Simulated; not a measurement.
# HfNH3OClF at 11 levels of theory: results, times and hardware

HfNH3OClF (SMILES [NH2][Hf]([OH])([F])[Cl]) has 8 atoms, and is taken here as neutral and with spin multiplicity 1. A run at the CCSD(T)/def2-TZVPP level (233 basis functions) finished in 3.0 min, on 4 threads of an Arm Neoverse V2. Every run below took under five minutes.

Neighbour distances include: Hf–Cl 2.37 Å, Hf–F 1.91 Å, Hf–O 1.91 Å, Hf–N 2.02 Å. Single points, run with an electronic-structure code. Settings: core potential. Each one ran with 4 threads of an Arm Neoverse V2.

| Method | Basis | Energy (hartree) | Correlation energy (hartree) | HOMO–LUMO gap (eV) | Dipole (D) | Wall time | Notes |
| --- | --- | --- | --- | --- | --- | --- | --- |
| BLYP-D4 | def2-TZVPP (233 functions) | −740.21313 | – | 5.15 | – | 2.0 s |  |
| revPBE-D4 | def2-TZVPP (233 functions) | −740.15691 | – | 5.22 | – | 1.9 s |  |
| B97M-V | def2-TZVPP (233 functions) | −740.07790 | – | 5.78 | – | 8.5 s |  |
| r²SCAN-D4 | def2-TZVPP (233 functions) | −740.14801 | – | 5.76 | 3.12 | 4.5 s | also forces |
| HSE06-D4 | def2-TZVPP (233 functions) | −739.83714 | – | 6.70 | – | 2.6 s |  |
| PBE0-D4 | def2-TZVPP (233 functions) | −739.85653 | – | 7.47 | – | 2.4 s |  |
| ωB97X-V | def2-TZVPP (233 functions) | −740.08740 | – | 11.60 | – | 7.5 s |  |
| B2PLYP | def2-TZVPP (233 functions) | −739.88637 | – | – | – | 4.4 s | 8 frozen orbitals |
| MP2 | def2-QZVPP (412 functions) | −739.26622 | −1.34546 | – | – | 11 s | 8 frozen orbitals |
| RPA@PBE | def2-TZVPP (233 functions) | −739.67017 | −1.85117 | – | – | 5.0 s | 8 frozen orbitals |
| CCSD(T) | def2-TZVPP (233 functions) | −739.17626 | −1.27989 | – | – | 3.0 min | 8 frozen orbitals |

At the same numerical settings on the same kind of machine, B2PLYP/def2-TZVPP took about 2.2 times as long as BLYP-D4/def2-TZVPP, RPA@PBE/def2-TZVPP about 2.5 times and CCSD(T)/def2-TZVPP about 90 times. No ratio to BLYP-D4/def2-TZVPP is drawn for r²SCAN-D4/def2-TZVPP or MP2/def2-QZVPP, since the runs differ in settings.

The CCSD(T)/def2-TZVPP run was launched with `dft run in.yaml --threads 4 --pin off --events-out ev --progress --plain --max-ram 10444MiB`.

Each time is the wall time of a single run on a host shared with other jobs, which makes it rough. The times of the program are those of a development build of December 2026. Unless noted, its times include a search for a lower state from other starts. Results belong to these settings; their convergence is not shown here.
